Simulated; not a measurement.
Timings for CH4SSn: r²SCAN, CCSD(T) and more

CH4SSn (SMILES C[S]#[SnH]) has 7 atoms, and is taken here as neutral and with spin multiplicity 1. A run at the CCSD(T)/def2-TZVP level (142 basis functions) needed 46 s, on 1 thread of an Arm Neoverse V1. Every run below took under a minute.

Neighbour distances: Sn–S 2.48 Å, C–S 1.86 Å, Sn–H 1.82 Å, C–H 1.10 to 1.11 Å. Single points, run with an electronic-structure code. Settings: core potential. Hardware for each run: 1 thread of an Arm Neoverse V1.

Method   Basis                       Energy (hartree)  Correlation energy (hartree)  HOMO–LUMO gap (eV)  Dipole (D)  Wall time  Notes
PBE0     def2-TZVPD (175 functions)  −652.86068        –                             4.18                1.25        8.4 s      also forces
CCSD(T)  def2-TZVP (142 functions)   −651.82087        −0.70615                      –                   –           46 s       10 frozen orbitals

No ratio is drawn from the two times, since the runs differ in settings.

Another geometry was used too. Neighbour distances: Sn–S 2.42 Å, C–S 1.83 Å, Sn–H 1.84 Å, C–H 1.08 Å. Single point, run with an electronic-structure code. Settings: def2-SVP (78 functions); no search from other starts; core potential. r²SCAN-D4 took 2.0 s on 1 thread of an Arm Neoverse V1. Result: energy −652.88247 hartree.

The CCSD(T)/def2-TZVP run was launched with:
    dft run input.yaml --threads 1 --pin off --max-ram 2610MiB --events-out events.jsonl --progress --plain --runs-dir runs

Each time is the wall time of a single run on a shared host, where other jobs can slow it. The times of the program are those of a development build of December 2026. Unless noted, its times include a search for a lower state from other starts. Results belong to these settings; their convergence is not shown here.
